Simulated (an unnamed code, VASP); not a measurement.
The cost of calculations on GaAl34N36

The system is a supercell of composition GaAl34N36 with a charge of −3 per cell. A run at the HSE06 level (71 atoms, 1×1×1 shifted k mesh) took 69 s in the unnamed code, on 8 threads of an Arm Neoverse V2.

Cell: 71 atoms, edges of 9.389, 9.389 and 10.035 Å, angles of 90°, 90° and 120°, 10.79 Å³ per atom. Single points with forces, computed with the unnamed code. Settings: a 1×1×1 shifted k mesh; no spin polarisation. Each run used 8 threads of an Arm Neoverse V2.

Method  Basis                         Gap (eV)  Largest force (eV/Å)  Wall time
r²SCAN  PAW (an earlier set), 500 eV  4.33      0.237                 7.9 s
HSE06   PAW (an earlier set), 420 eV  5.06      0.262                 69 s

No cost ratio is given, since the runs differ in settings.

The cell is the same as above. Single point with forces, stress and fields on a grid, run with VASP 6.6.1. Settings: plane waves to 520 eV with PAW (Al, Ga_d, N); a 1×1×1 shifted k mesh; no spin polarisation. PBE result: largest force 0.069 eV/Å.

The HSE06 run was launched with:
    dft run input.yaml --threads 8 --pin off --max-ram 19783MiB --backend cpu --events-out ev --progress --plain --runs-dir out

Each time is the wall time of a single run on a shared host, where other jobs can slow it. The times of the unnamed code are those of a development build of December 2026. Gaps lie between the cell's highest filled and lowest empty level on the k mesh. The 1×1×1 mesh is coarse, and a denser one would cost more. The results hold for the settings shown, and need not be converged.
